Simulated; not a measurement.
How long does CCSD(T) take for CH9AsOSi?

CH9AsOSi has 13 atoms, and is taken here as neutral and with spin multiplicity 1. A run at the CCSD(T)/def2-TZVPP level (278 basis functions) finished in 3.1 min, on 8 threads of an Arm Neoverse V2. Every run below took under five minutes.

Neighbour distances include: Si–As 2.86 Å, Si–O 1.83 Å, Si–C 1.87 Å, As–H 1.53 Å. The geometry comes from a search for a transition state. Single points, computed with an electronic-structure code. Hardware for each run: 8 threads of an Arm Neoverse V2.

Method     Basis                       Energy (hartree)  Correlation energy (hartree)  HOMO–LUMO gap (eV)  Wall time  Notes
BLYP-D4    def2-TZVPP (278 functions)  −2644.14677       –                             –                   1.6 s
PBE-D4     def2-TZVPP (278 functions)  −2643.51080       –                             –                   1.6 s
B97M-V     def2-TZVPP (278 functions)  −2643.62175       –                             –                   6.5 s
r²SCAN-D4  def2-TZVPP (278 functions)  −2644.03714       –                             –                   3.2 s
HF         STO-3G (46 functions)       −2611.25864       –                             –                   0.15 s
B3LYP-D4   def2-TZVPP (278 functions)  −2644.22285       –                             –                   2.0 s
PBE0-D4    def2-TZVPP (278 functions)  −2643.61293       –                             5.39                2.4 s
ωB97M-V    def2-TZVPP (278 functions)  −2643.91618       –                             –                   6.5 s
B2PLYP     def2-TZVPP (278 functions)  −2643.54049       –                             –                   4.2 s      16 frozen orbitals
MP2        def2-QZVPP (543 functions)  −2642.35921       −1.19673                      –                   20 s       16 frozen orbitals
RPA@PBE    def2-TZVPP (278 functions)  −2642.47591       −1.43919                      –                   4.1 s      16 frozen orbitals
CCSD(T)    def2-TZVPP (278 functions)  −2642.05024       −0.94828                      –                   3.1 min    16 frozen orbitals

On like hardware and at like settings, B2PLYP/def2-TZVPP took about 2.7 times as long as PBE-D4/def2-TZVPP, RPA@PBE/def2-TZVPP about 2.6 times and CCSD(T)/def2-TZVPP about 120 times. No ratio to PBE-D4/def2-TZVPP is drawn for MP2/def2-QZVPP, since the runs differ in settings.

The CCSD(T)/def2-TZVPP run was launched with:
    dft run in.yaml --threads 8 --pin off --events-out ev --progress --plain --max-ram 19148MiB

Times are wall-clock times, each measured once on a host shared with other jobs, which makes it rough. The program was a development build of December 2026, and later builds may differ in speed. Unless noted, its times include a search for a lower state from other starts. The results hold for the settings shown, and need not be converged.
